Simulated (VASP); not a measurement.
# How long does r²SCAN take for Au3In?

The system is a crystal of composition Au3In. A run at the r²SCAN level (4 atoms, 10×10×3 k mesh) needed 3.2 min in VASP, with 1 MPI rank on an AMD EPYC (Zen 5). Every run below took under five minutes.

Cell: 4 atoms, space group P-6m2, edges of 3.161, 3.161 and 9.058 Å, angles of 90°, 90° and 120°, 19.59 Å³ per atom. Single points with forces and stress, computed with VASP 6.6.1. Settings: a 10×10×3 k mesh; no spin polarisation.
- LDA (plane waves to 500 eV with PAW (Au, In_d); also fields on a grid): 32 s with 1 MPI rank on an Intel Xeon Platinum 8559C (Emerald Rapids); no gap, pressure −10.2 GPa, largest force 0.223 eV/Å
- PBEsol (plane waves to 520 eV with PAW (Au, In_d)): 92 s with 1 MPI rank on an Intel Xeon Platinum 8259CL (Cascade Lake); no gap, pressure −7.4 GPa, largest force 0.205 eV/Å
- r²SCAN (plane waves to 550 eV with PAW (Au, In_d)): 3.2 min with 1 MPI rank on an AMD EPYC (Zen 5); no gap, pressure −3.6 GPa, largest force 0.128 eV/Å

No ratio to LDA is drawn for r²SCAN, since the runs differ in hardware and settings. The time of r²SCAN includes a first step with PBE, which took 39 s.

Each step of the r²SCAN run was launched with `mpirun -np 1 vasp_std > vasp.out`.

Times are wall-clock times, each measured once on a shared host, where other jobs can slow it. Results belong to these settings; their convergence is not shown here.
